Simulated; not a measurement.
C6NO5SW: results and run times by method

C6NO5SW has 14 atoms, and is taken here as neutral and with spin multiplicity 2. A run at the PBE0-D4/def2-SVP level (218 basis functions) needed 19 s, on 4 threads of an Arm Neoverse V1. Every run below took under a minute.

Neighbour distances include: W–S 2.66 Å, W–C 1.99 to 2.07 Å, C–S 1.68 Å, C–O 1.16 to 1.18 Å. Single points, computed with an electronic-structure code. Settings: def2-SVP (218 functions); unrestricted; no search from other starts; core potential. Hardware for each run: 4 threads of an Arm Neoverse V1.

Method     Energy (hartree)  Wall time  Notes
PBE-D4     −1123.48824       10 s       started from an earlier run
r²SCAN-D4  −1123.95142       27 s       started from an earlier run
PBE0-D4    −1123.39716       19 s

No ratio to PBE-D4 is drawn for r²SCAN-D4 or PBE0-D4, because of different settings or a start from an earlier run.

The PBE0-D4 run was launched with:
    dft run in.yaml --threads 4 --pin off --events-out ev --progress --plain --max-ram 6963MiB

Times are wall-clock times, each measured once on a shared host, where other jobs can slow it. The program was a development build of December 2026, and later builds may differ in speed. Results belong to these settings; their convergence is not shown here.
